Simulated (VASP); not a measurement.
# BaMg2Re2: results and run times by method

The system is a crystal of composition BaMg2Re2. A run at the r²SCAN level (10 atoms, 4×4×2 k mesh) took 13 min in VASP, with 1 MPI rank on an Intel Xeon 6975P-C (Granite Rapids).

Cell: 10 atoms, space group P4/nmm, edges of 4.553, 4.553 and 11.028 Å, angles of 90°, 22.86 Å³ per atom. Single points with forces, stress and fields on a grid, run with VASP 6.6.1. Settings: plane waves to 520 eV with PAW (Ba_sv, Mg, Re); a 4×4×2 k mesh; no spin polarisation.

| Method | Gap (eV) | Pressure (GPa) | Largest force (eV/Å) | Wall time | Hardware | Notes |
| --- | --- | --- | --- | --- | --- | --- |
| PBE | none | 2.0 | 0.388 | 3.0 min | 1 MPI rank, Intel Xeon Platinum 8488C (Sapphire Rapids) |  |
| revPBE | none | 3.5 | 0.377 | 3.3 min | 1 MPI rank, Intel Xeon Platinum 8488C (Sapphire Rapids) |  |
| r²SCAN | none | 0.9 | 0.663 | 13 min | 1 MPI rank, Intel Xeon 6975P-C (Granite Rapids) | symmetry off |

No ratio to PBE is drawn for r²SCAN, since the runs differ in hardware and settings. The time of r²SCAN includes a first step with PBE, which took 2.6 min.

Each step of the r²SCAN run was launched with `mpirun -np 1 vasp_std > vasp.out`.

Times are wall-clock times, each measured once on a host shared with other jobs, which makes it rough. The results hold for the settings shown, and need not be converged.
